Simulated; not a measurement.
# How long does PBE0 take for C7H10?

C7H10 has 17 atoms, and is taken here with a charge of +1 and with spin multiplicity 2. A run at the PBE0-D3(BJ)-ATM/cc-pVTZ level (350 basis functions) finished in 65 s, on 4 threads of an Arm Neoverse V1. Every run below took under five minutes.

Neighbour distances: C–C 1.34 to 1.53 Å, C–H 1.08 to 1.10 Å. Single point with forces, run with an electronic-structure code. Settings: ANO-RCC-VTZP (350 functions); unrestricted. BLYP-D3(BJ)-ATM took 25 s on 4 threads of an Arm Neoverse V1. Result: energy −272.53338 hartree.

Another geometry was used too. Neighbour distances: C–C 1.31 to 1.53 Å, C–H 1.03 to 1.18 Å. The geometry need not be a minimum. Single point with forces, run with an electronic-structure code. Settings: cc-pVTZ (350 functions); restricted open-shell; scalar-relativistic. PBE0-D3(BJ)-ATM took 65 s on 4 threads of an Arm Neoverse V1. Result: energy −272.26384 hartree.

The PBE0-D3(BJ)-ATM/cc-pVTZ run was launched with `dft run in.yaml --threads 4 --pin off --events-out ev --progress --plain --max-ram 11315MiB`.

Each time is the wall time of a single run on a shared host, where other jobs can slow it. The program was a development build of December 2026, and later builds may differ in speed. Unless noted, its times include a search for a lower state from other starts. Results belong to these settings; their convergence is not shown here.
